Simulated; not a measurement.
What PBE and RPA@PBE cost for C18H26Ge3

C18H26Ge3 (SMILES [CH3][Ge]1([CH3])[CH]=CC=[C]1[C]1=CC=[C]([C]2=CC=[CH][Ge]2([CH3])[CH3])[Ge]1([CH3])[CH3]) has 47 atoms, and is taken here as neutral and with spin multiplicity 1. A run at the RPA@PBE/def2-SVP level (478 basis functions) took 17 s, on one NVIDIA H100 GPU and 2 threads of an AMD EPYC 7R13 (Zen 3), building on an earlier run. Every run below took under a minute.

Neighbour distances: Ge–C 1.96 to 1.99 Å, C–C 1.37 to 1.46 Å, C–H 1.10 to 1.11 Å. Single points, run with an electronic-structure code. Each one ran with one NVIDIA H100 GPU and 2 threads of an AMD EPYC 7R13 (Zen 3).

Method      Basis                      Energy (hartree)  Correlation energy (hartree)  HOMO–LUMO gap (eV)  Dipole (D)  Wall time  Notes
LDA         def2-TZVP (858 functions)  −6916.78752       –                             1.39                –           6.5 s      no search from other starts; density fitting; started from an earlier run
PBE-D4      def2-TZVP (858 functions)  −6930.96254       –                             1.40                0.50        9.5 s      no search from other starts; density fitting; started from an earlier run; also forces
r²SCAN-D4   def2-TZVP (858 functions)  −6932.36963       –                             1.52                –           9.5 s      no search from other starts; density fitting; started from an earlier run
HF          def2-TZVP (858 functions)  −6923.03358       –                             7.33                –           7.0 s      no search from other starts; density fitting; started from an earlier run
PBE0-D4     def2-TZVP (858 functions)  −6931.20099       –                             2.72                0.46        11 s       no search from other starts; density fitting; started from an earlier run; also forces
r²SCANh-D4  def2-TZVP (858 functions)  −6932.31358       –                             2.01                –           9.0 s      no search from other starts; density fitting; started from an earlier run
ωB97M-V     STO-3G (170 functions)     −6852.51133       –                             –                   –           21 s
MP2         def2-SVP (478 functions)   −6924.62613       −3.13295                      –                   –           13 s       45 frozen orbitals; no search from other starts; started from an earlier run
RPA@PBE     def2-SVP (478 functions)   −6926.21654       −4.92648                      –                   –           17 s       45 frozen orbitals; no search from other starts; started from an earlier run

No ratio to PBE-D4/def2-TZVP is drawn for the higher levels, because of different settings or a start from an earlier run.

The RPA@PBE/def2-SVP run was launched with:
    dft run in.yaml --threads 2 --pin off --events-out ev --progress --plain --max-ram 32768MiB --backend cuda --devices 0, --max-vram 18GiB

Times are wall-clock times, each measured once on a shared host, where other jobs can slow it. Other jobs may have used the GPU too. The program was a development build of December 2026, and later builds may differ in speed. Unless noted, its times include a search for a lower state from other starts. Results belong to these settings; their convergence is not shown here.
